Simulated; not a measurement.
# The cost of calculations on ZnH3O2F

ZnH3O2F has 7 atoms, and is taken here as neutral and with spin multiplicity 1. A geometry optimisation at the PBE0-D4/def2-SVP level (88 basis functions) needed 20 s, on 2 threads of an Arm Neoverse V1. Every run below took under a minute.

Neighbour distances at the start: Zn–F 1.73 Å, Zn–O 1.76 Å, O–H 0.96 to 0.98 Å. No bond of normal length joins ZnHOF and H2O, which come within 2.12 Å. Geometry optimisation, run with an electronic-structure code. Settings: def2-SVP (88 functions). PBE0-D4 took 20 s on 2 threads of an Arm Neoverse V1. Result: energy −2030.58922 hartree, dipole 1.76 D.

Neighbour distances at the start: Zn–F 1.73 Å, Zn–O 1.77 Å, O–H 0.94 to 0.97 Å. No bond of normal length joins ZnHOF and H2O, which come within 2.12 Å. Geometry optimisation, computed with an electronic-structure code. Settings: def2-SVP (88 functions). HF took 26 s on 1 thread of an Arm Neoverse V2. Result: energy −2028.32762 hartree, dipole 3.14 D.

The PBE0-D4 run was launched with `dft run input.yaml --threads 2 --pin off --max-ram 3072MiB --backend cpu --events-out ev --progress --plain --runs-dir out`.

Times are wall-clock times, each measured once on a shared host, where other jobs can slow it. The times of the program are those of a development build of December 2026. Unless noted, its times include a search for a lower state from other starts. Results belong to these settings; their convergence is not shown here.
